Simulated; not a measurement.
# Timings for C2HInLiO: HF and r²SCAN

C2HInLiO (SMILES [LiH][C][C][O][In]) has 6 atoms, and is taken here as neutral and with spin multiplicity 2. A run at the r²SCAN-D4/def2-SVP level (82 basis functions) finished in 11 s, on 1 thread of an Intel Xeon at 2.5 GHz (Skylake/Cascade Lake).

Neighbour distances include: In–O 2.24 Å, C–O 1.24 Å, C–C 1.25 Å, Li–C 1.95 Å. Single points, run with an electronic-structure code. Settings: unrestricted. Each run used 1 thread of an Intel Xeon at 2.5 GHz (Skylake/Cascade Lake).

| Method | Basis | Energy (hartree) | Wall time | Notes |
| --- | --- | --- | --- | --- |
| r²SCAN-D4 | def2-SVP (82 functions) | −349.45221 | 11 s | no search from other starts; core potential |
| HF | STO-3G (48 functions) | −5839.31266 | 27 s |  |

No cost ratio is given, since the runs differ in settings. ⟨S²⟩ of the unrestricted determinant reaches 0.99, against 0.75 for a pure spin state.

The r²SCAN-D4/def2-SVP run was launched with `dft run input.yaml --threads 1 --pin off --max-ram 2610MiB --events-out events.jsonl --progress --plain --runs-dir runs`.

Each time is the wall time of a single run on a host shared with other jobs, which makes it rough. The times of the program are those of a development build of December 2026. Unless noted, its times include a search for a lower state from other starts. The results hold for the settings shown, and need not be converged.
